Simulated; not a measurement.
# Sb2H6 at 10 levels of theory: results, times and hardware

Sb2H6 (SMILES [SbH3].[SbH3]) has 8 atoms, and is taken here as neutral and with spin multiplicity 1. A run at the CCSD(T)/def2-TZVPPD level (214 basis functions) finished in 1.8 min, on 4 threads of an Arm Neoverse V2. Every run below took under five minutes.

Neighbour distances: Sb–H 1.71 Å. No bond of normal length joins SbH3 and SbH3, which come within 3.15 Å. Single points, computed with an electronic-structure code. Settings: core potential. Each one ran with 4 threads of an Arm Neoverse V2.

| Method | Basis | Energy (hartree) | Correlation energy (hartree) | HOMO–LUMO gap (eV) | Wall time | Notes |
| --- | --- | --- | --- | --- | --- | --- |
| PBE-D4 | def2-TZVPPD (214 functions) | −484.03813 | – | – | 1.3 s |  |
| revPBE-D4 | def2-TZVPPD (214 functions) | −484.16798 | – | – | 1.4 s |  |
| B97M-V | def2-TZVPPD (214 functions) | −484.06413 | – | – | 6.0 s |  |
| r²SCAN-D4 | def2-TZVPPD (214 functions) | −484.24236 | – | – | 2.5 s |  |
| HSE06-D4 | def2-TZVPPD (214 functions) | −484.06127 | – | – | 1.8 s |  |
| PBE0-D4 | def2-TZVPPD (214 functions) | −484.06638 | – | 6.90 | 1.8 s |  |
| ωB97M-V | def2-TZVPPD (214 functions) | −483.95230 | – | – | 6.0 s |  |
| B2PLYP | def2-TZVPPD (214 functions) | −483.62946 | – | – | 3.5 s | 8 frozen orbitals |
| MP2 | def2-QZVPPD (374 functions) | −483.18399 | −1.22071 | – | 9.0 s | 8 frozen orbitals |
| CCSD(T) | def2-TZVPPD (214 functions) | −482.74474 | −0.78535 | – | 1.8 min | 8 frozen orbitals |

At the same numerical settings on the same kind of machine, ωB97M-V/def2-TZVPPD took about 4.6 times as long as PBE-D4/def2-TZVPPD, B2PLYP/def2-TZVPPD about 2.7 times and CCSD(T)/def2-TZVPPD about 83 times. No ratio to PBE-D4/def2-TZVPPD is drawn for MP2/def2-QZVPPD, since the runs differ in settings.

The CCSD(T)/def2-TZVPPD run was launched with `dft run in.yaml --threads 4 --pin off --events-out ev --progress --plain --max-ram 9574MiB`.

Times are wall-clock times, each measured once on a shared host, where other jobs can slow it. The times of the program are those of a development build of December 2026. Unless noted, its times include a search for a lower state from other starts. The results hold for the settings shown, and need not be converged.
